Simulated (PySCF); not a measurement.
# Timings for C4H12P: PBE, B3LYP and more

C4H12P (SMILES C[P+](C)(C)C) has 17 atoms, and is taken here with a charge of +1 and with spin multiplicity 1. An NMR calculation at the B3LYP/pcSseg-1 level (152 basis functions) needed 12 s in PySCF, on 1 thread of an Arm Neoverse V2. Every run below took under a minute.

Neighbour distances: C–P 1.80 Å, C–H 1.10 Å. NMR calculations, run with PySCF 2.14.0 (with in-house routines). Settings: pcSseg-1 (152 functions); density fitting. Each one ran with 1 thread of an Arm Neoverse V2.
- KT3: 19 s; mean C shielding 170.9 ppm, mean H shielding 29.49 ppm, HOMO–LUMO gap 9.39 eV
- PBE: 16 s; mean C shielding 167.8 ppm, mean H shielding 29.38 ppm, HOMO–LUMO gap 9.41 eV
- B3LYP: 12 s; mean C shielding 167.7 ppm, mean H shielding 29.57 ppm, HOMO–LUMO gap 11.02 eV
- PBE0: 11 s; mean C shielding 173.2 ppm, mean H shielding 29.45 ppm, HOMO–LUMO gap 11.57 eV
- mPW1PW91: 12 s; mean C shielding 172.3 ppm, mean H shielding 29.49 ppm, HOMO–LUMO gap 11.61 eV

With matching settings and hardware, PBE0 took about 0.71 times as long as PBE. A ratio under one can come from fewer iterations or a quieter host.

Times are wall-clock times, each measured once on a shared host, where other jobs can slow it. The results hold for the settings shown, and need not be converged.
